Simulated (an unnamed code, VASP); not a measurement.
# How long does r²SCAN take for CaMoTe4?

The system is a crystal of composition CaMoTe4. A relaxation of cell and atoms at the r²SCAN+rVV10 level (6 atoms, 4×4×4 k mesh) finished in 79 min in VASP, with 1 MPI rank on an Intel Xeon.

Starting cell: 6 atoms, space group R3m, edges of 5.527 Å, angles of 81.7°, 27.33 Å³ per atom. Relaxation of cell and atoms, run with VASP 6.6.1. Settings: plane waves to 550 eV with PAW (Ca_sv, Mo_sv, Te); a 4×4×4 k mesh; no spin polarisation. r²SCAN+rVV10 took 79 min with 1 MPI rank on an Intel Xeon. Result: relaxed volume 28.77 Å³/atom, no gap.

The time of r²SCAN+rVV10 includes a first relaxation with PBE, which took 14 min.

Starting cell: 6 atoms, space group P1, edges of 5.558, 5.485 and 5.623 Å, angles of 80.9°, 81.3° and 79.9°, 27.54 Å³ per atom. Relaxation of cell and atoms, run with the unnamed code. Settings: plane waves to 420 eV with PAW; a 4×4×4 k mesh; no spin polarisation; PBEsol. Result: relaxed volume 27.13 Å³/atom, no gap.

Each step of the r²SCAN+rVV10 run was launched with `mpirun -np 1 vasp_std > vasp.out`.

Each time is the wall time of a single run on a shared host, where other jobs can slow it. The results hold for the settings shown, and need not be converged.
